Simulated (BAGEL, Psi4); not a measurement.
# How long does B3LYP take for CAlF2N?

CAlF2N has 5 atoms, and is taken here with a charge of −1 and with spin multiplicity 2. A run at the B3LYP/6-31G* level (79 basis functions) needed 31 s in Psi4, on 1 thread of an AMD EPYC 7R43 (Zen 3). Every run below took under a minute.

Neighbour distances: Al–F 1.63 Å, Al–C 1.90 Å, C–N 1.15 Å. Single point with forces, computed with Psi4 1.11. Settings: 6-31G* (79 functions); unrestricted; Cartesian functions. B3LYP took 31 s on 1 thread of an AMD EPYC 7R43 (Zen 3). Result: energy −535.10869 hartree.

The highest filled level lies above zero in at least one run, where the extra charge is then held only by the finite basis.

The geometry is the same as above. Single point, run with BAGEL 1.2.2. Settings: aug-cc-pVDZ (119 functions); restricted open-shell; density fitting with qzvpp-jkfit. HF took 6.0 s on 1 thread of an Arm Neoverse V2. Result: energy −533.30334 hartree.

The B3LYP/6-31G* run was launched with `psi4 -n 1 calf2n.in calf2n.out`.

Times are wall-clock times, each measured once on a host shared with other jobs, which makes it rough. The results hold for the settings shown, and need not be converged.
